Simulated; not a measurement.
C3H3KO: results and run times by method

C3H3KO has 8 atoms, and is taken here as neutral and with spin multiplicity 1. A run at the r²SCAN-D4/def2-SVP level (95 basis functions) needed 3.3 s, on 2 threads of an Intel Xeon at 2.5 GHz (Skylake/Cascade Lake). Every run below took under ten seconds.

Neighbour distances: K–C 2.62 to 3.47 Å, C–O 1.21 Å, C–C 1.34 to 1.45 Å, C–H 1.09 to 1.11 Å. Single points, computed with an electronic-structure code. Each one ran with 2 threads of an Intel Xeon at 2.5 GHz (Skylake/Cascade Lake).

Method     Basis                    Energy (hartree)  HOMO–LUMO gap (eV)  Wall time  Notes
r²SCAN-D4  def2-SVP (95 functions)  −790.84343        2.33                3.3 s      no search from other starts
HF         STO-3G (36 functions)    −780.76552        –                   0.39 s

No ratio is drawn from the two times, since the runs differ in settings.

The r²SCAN-D4/def2-SVP run was launched with:
    dft run input.yaml --threads 2 --pin off --max-ram 4350MiB --events-out events.jsonl --progress --plain --runs-dir runs

Times are wall-clock times, each measured once on a shared host, where other jobs can slow it. The times of the program are those of a development build of December 2026. Unless noted, its times include a search for a lower state from other starts. The results hold for the settings shown, and need not be converged.
